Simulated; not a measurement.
# What BLYP and CCSD(T) cost for C2H3AlF2

C2H3AlF2 (SMILES FC(F)=[CH][AlH2]) has 8 atoms, and is taken here as neutral and with spin multiplicity 1. A run at the CCSD(T)/def2-TZVPP level (208 basis functions) finished in 1.9 min, on 2 threads of an Arm Neoverse V1.

Neighbour distances include: Al–C 1.93 Å, C–F 1.31 to 1.32 Å, C–C 1.32 Å, Al–H 1.58 Å. Single points, run with an electronic-structure code. Each one ran with 2 threads of an Arm Neoverse V1.

| Method | Basis | Energy (hartree) | Correlation energy (hartree) | HOMO–LUMO gap (eV) | Dipole (D) | Wall time | Notes |
| --- | --- | --- | --- | --- | --- | --- | --- |
| BLYP-D4 | def2-TZVPP (208 functions) | −520.19172 | – | 4.18 | – | 2.5 s |  |
| revPBE-D4 | def2-TZVPP (208 functions) | −520.09399 | – | 4.26 | – | 2.6 s |  |
| B97M-V | def2-TZVPP (208 functions) | −520.10047 | – | 4.64 | – | 12 s |  |
| r²SCAN-D4 | def2-TZVPP (208 functions) | −520.06740 | – | 4.75 | 0.66 | 6.5 s | also forces |
| CAM-B3LYP-D4 | def2-TZVPP (208 functions) | −520.14466 | – | 8.47 | – | 3.8 s |  |
| HSE06-D4 | def2-TZVPP (208 functions) | −519.80597 | – | 5.44 | – | 3.7 s |  |
| PBE0-D4 | def2-TZVPP (208 functions) | −519.82456 | – | 6.21 | – | 3.3 s |  |
| PBE-QIDH | def2-TZVPP (208 functions) | −519.69254 | – | – | – | 6.5 s | 9 frozen orbitals |
| MP2 | def2-QZVPP (388 functions) | −519.34738 | −0.95874 | – | – | 29 s | 9 frozen orbitals |
| RPA@PBE | def2-TZVPP (208 functions) | −519.70866 | −1.40283 | – | – | 6.5 s | 9 frozen orbitals |
| CCSD(T) | def2-TZVPP (208 functions) | −519.31223 | −0.94270 | – | – | 1.9 min | 9 frozen orbitals |

With matching settings and hardware, PBE-QIDH/def2-TZVPP took about 2.6 times as long as BLYP-D4/def2-TZVPP, RPA@PBE/def2-TZVPP about 2.6 times and CCSD(T)/def2-TZVPP about 46 times. No ratio to BLYP-D4/def2-TZVPP is drawn for r²SCAN-D4/def2-TZVPP or MP2/def2-QZVPP, since the runs differ in settings.

The CCSD(T)/def2-TZVPP run was launched with `dft run in.yaml --threads 2 --pin off --events-out ev --progress --plain --max-ram 4352MiB`.

Each time is the wall time of a single run on a host shared with other jobs, which makes it rough. The program was a development build of December 2026, and later builds may differ in speed. Unless noted, its times include a search for a lower state from other starts. The results hold for the settings shown, and need not be converged.
